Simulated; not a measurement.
# Timings for C4H5F3S2: r²SCAN, CCSD(T) and more

C4H5F3S2 (SMILES C=CSSCC(F)(F)F) has 14 atoms, and is taken here as neutral and with spin multiplicity 1. A run at the CCSD(T)/def2-SVP level (159 basis functions) finished in 64 s, on 4 threads of an Arm Neoverse V1. Every run below took under five minutes.

Neighbour distances include: S–S 2.07 Å, C–S 1.77 to 1.82 Å, C–F 1.34 to 1.35 Å, C–C 1.34 to 1.51 Å. Single points, run with an electronic-structure code. Hardware for each run: 4 threads of an Arm Neoverse V1.
- MP2 (def2-TZVPP, 371 functions; 17 frozen orbitals): 15 s; energy −1249.70464 hartree, correlation energy −1.74158 hartree
- CCSD(T) (def2-SVP, 159 functions; 17 frozen orbitals): 64 s; energy −1248.58117 hartree, correlation energy −1.44892 hartree

No ratio is drawn from the two times, since the runs differ in settings.

Another geometry was used too. Neighbour distances include: S–S 2.03 Å, C–S 1.78 to 1.84 Å, C–F 1.34 Å, C–C 1.32 to 1.52 Å. Single point, computed with an electronic-structure code. Settings: def2-SVP (159 functions); no search from other starts. r²SCAN-D4 took 2.4 s on 4 threads of an Arm Neoverse V1. Result: energy −1250.47404 hartree.

The CCSD(T)/def2-SVP run was launched with `dft run input.yaml --threads 4 --pin off --max-ram 7830MiB --events-out events.jsonl --progress --plain --runs-dir runs`.

Each time is the wall time of a single run on a shared host, where other jobs can slow it. The times of the program are those of a development build of December 2026. Unless noted, its times include a search for a lower state from other starts. Results belong to these settings; their convergence is not shown here.
